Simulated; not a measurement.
# Timings for C3H8Al: HF and r²SCAN

C3H8Al (SMILES C[CH][AlH][CH3]) has 12 atoms, and is taken here as neutral and with spin multiplicity 2. A run at the r²SCAN-D4/def2-SVP level (100 basis functions) needed 7.5 s, on 2 threads of an AMD EPYC (Zen 3). Every run below took under ten seconds.

Neighbour distances: Al–C 1.95 to 1.99 Å, C–C 1.49 Å, Al–H 1.55 Å, C–H 1.09 to 1.10 Å. Single points, run with an electronic-structure code. Settings: unrestricted. Each run used 2 threads of an AMD EPYC (Zen 3).

| Method | Basis | Energy (hartree) | Wall time | Notes |
| --- | --- | --- | --- | --- |
| r²SCAN-D4 | def2-SVP (100 functions) | −361.23653 | 7.5 s | no search from other starts |
| HF | STO-3G (32 functions) | −355.86604 | 1.1 s |  |

No cost ratio is given, since the runs differ in settings.

The r²SCAN-D4/def2-SVP run was launched with `dft run input.yaml --threads 2 --pin off --max-ram 4350MiB --events-out events.jsonl --progress --plain --runs-dir runs`.

Times are wall-clock times, each measured once on a host shared with other jobs, which makes it rough. The program was a development build of December 2026, and later builds may differ in speed. Unless noted, its times include a search for a lower state from other starts. Results belong to these settings; their convergence is not shown here.
